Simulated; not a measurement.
# Timings for PHSe: PBE, CCSD(T) and more

PHSe has 3 atoms, and is taken here as neutral and with spin multiplicity 3, which need not be its ground state. A run at the CCSD(T)/def2-QZVPP level (189 basis functions) finished in 8.6 min, on 1 thread of an Arm Neoverse V1.

Neighbour distances: P–Se 2.16 Å, P–H 1.43 Å. Single points, computed with an electronic-structure code.

| Method | Basis | Energy (hartree) | Correlation energy (hartree) | Wall time | Hardware | Notes |
| --- | --- | --- | --- | --- | --- | --- |
| BLYP | def2-QZVPP (189 functions) | −2743.58578 | – | 11 s | 1 thread, Arm Neoverse V1 | unrestricted |
| PBE | def2-QZVPP (189 functions) | −2743.02651 | – | 11 s | 1 thread, Arm Neoverse V1 | unrestricted |
| B97M-V | def2-QZVPP (189 functions) | −2743.00841 | – | 44 s | 1 thread, Arm Neoverse V1 | unrestricted |
| r²SCAN | def2-QZVPP (189 functions) | −2743.50332 | – | 26 s | 1 thread, Arm Neoverse V1 | unrestricted |
| HF | def2-QZVPP (189 functions) | −2741.21706 | – | 27 s | 1 thread, Arm Neoverse V1 | unrestricted |
| B3LYP | def2-QZVPP (189 functions) | −2743.59599 | – | 11 s | 1 thread, Arm Neoverse V1 | unrestricted |
| PBE0 | def2-QZVPP (189 functions) | −2743.12501 | – | 10 s | 1 thread, Arm Neoverse V1 | unrestricted |
| ωB97M-V | def2-QZVPP (189 functions) | −2743.37430 | – | 36 s | 1 thread, Arm Neoverse V1 | unrestricted |
| B2PLYP | def2-QZVPP (189 functions) | −2743.00225 | – | 19 s | 1 thread, Arm Neoverse V1 | 19 frozen orbitals; unrestricted |
| CCSD(T) | def2-TZVPP (104 functions) | −2741.46704 | −0.31744 | 12 s | 1 × NVIDIA H100 + 2 threads, AMD EPYC 7R13 (Zen 3) | 19 frozen orbitals; restricted open-shell |
| CCSD(T) | def2-QZVPP (189 functions) | −2741.54656 | −0.33966 | 8.6 min | 1 thread, Arm Neoverse V1 | 19 frozen orbitals; restricted open-shell |

No ratio to PBE/def2-QZVPP is drawn for the higher levels, because of different hardware or settings or searches for a lower state.

The CCSD(T)/def2-QZVPP run was launched with `dft run in.yaml --threads 1 --pin off --events-out ev --progress --plain --max-ram 2393MiB`.

Times are wall-clock times, each measured once on a host shared with other jobs, which makes it rough. Other jobs may have used the GPU too. The times of the program are those of a development build of December 2026. Unless noted, its times include a search for a lower state from other starts. Results belong to these settings; their convergence is not shown here.
